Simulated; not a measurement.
# PbSe2: results and run times by method

PbSe2 has 3 atoms, and is taken here with a charge of +1 and with spin multiplicity 4, which need not be its ground state. A run at the CCSD(T)/def2-SVP level (90 basis functions) needed 4.7 s, on 4 threads of an Arm Neoverse V2, building on an earlier run.

Neighbour distances: Pb–Se 3.13 Å, Se–Se 2.18 Å. Single points, run with an electronic-structure code. Settings: unrestricted; no search from other starts; core potential; started from an earlier run. Each run used 4 threads of an Arm Neoverse V2.

| Method | Basis | Energy (hartree) | Correlation energy (hartree) | Wall time | Notes |
| --- | --- | --- | --- | --- | --- |
| PBE-D4 | def2-TZVP (146 functions) | −4995.05469 | – | 1.9 s |  |
| r²SCAN-D4 | def2-TZVP (146 functions) | −4995.80010 | – | 4.3 s |  |
| HF | def2-TZVP (146 functions) | −4991.31706 | – | 3.1 s |  |
| HSE06-D4 | def2-TZVP (146 functions) | −4995.17325 | – | 3.4 s |  |
| LC-ωPBE | def2-TZVP (146 functions) | −4995.07649 | – | 6.5 s |  |
| PBE0-D4 | def2-TZVP (146 functions) | −4995.16713 | – | 3.4 s |  |
| PBE-QIDH | def2-TZVP (146 functions) | −4994.29550 | – | 6.0 s | 22 frozen orbitals |
| MP2 | def2-TZVP (146 functions) | −4992.18268 | −0.86562 | 3.7 s | 22 frozen orbitals |
| RPA@PBE | def2-TZVP (146 functions) | −4992.46794 | −1.20720 | 3.4 s | 22 frozen orbitals |
| CCSD(T) | def2-SVP (90 functions) | −4991.24852 | −0.53554 | 4.7 s | 22 frozen orbitals |

No ratio to PBE-D4/def2-TZVP is drawn for the higher levels, because of different settings or a start from an earlier run.

The CCSD(T)/def2-SVP run was launched with `dft run in.yaml --threads 4 --pin off --events-out ev --progress --plain --max-ram 3916MiB`.

Each time is the wall time of a single run on a shared host, where other jobs can slow it. The program was a development build of December 2026, and later builds may differ in speed. The results hold for the settings shown, and need not be converged.
